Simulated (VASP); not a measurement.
# RbYO3 at 2 levels of theory: results, times and hardware

The system is a crystal of composition RbYO3. A run at the r²SCAN level (5 atoms, 5×5×5 k mesh) took 3.3 min in VASP, with 1 MPI rank on an AMD EPYC (Zen 3).

Cell: 5 atoms, space group Pm-3m, edges of 4.543 Å, angles of 90°, 18.75 Å³ per atom. Single points, run with VASP 6.6.1. Settings: no spin polarisation.

| Method | Basis | k mesh | Gap (eV) | Pressure (GPa) | Wall time | Hardware |
| --- | --- | --- | --- | --- | --- | --- |
| PBE | PAW (O, Rb_sv, Y_sv), 520 eV | 6×6×6 | none | −2.0 | 64 s | 1 MPI rank, AMD EPYC 7R43 (Zen 3) |
| r²SCAN | PAW (O, Rb_sv, Y_sv), 660 eV | 5×5×5 | none | −3.6 | 3.3 min | 1 MPI rank, AMD EPYC (Zen 3) |

No cost ratio is given, since the runs differ in hardware and settings. The time of r²SCAN includes a first step with PBE, which took 58 s.

Each step of the r²SCAN run was launched with `mpirun -np 1 vasp_std > vasp.out`.

Each time is the wall time of a single run on a shared host, where other jobs can slow it. Results belong to these settings; their convergence is not shown here.
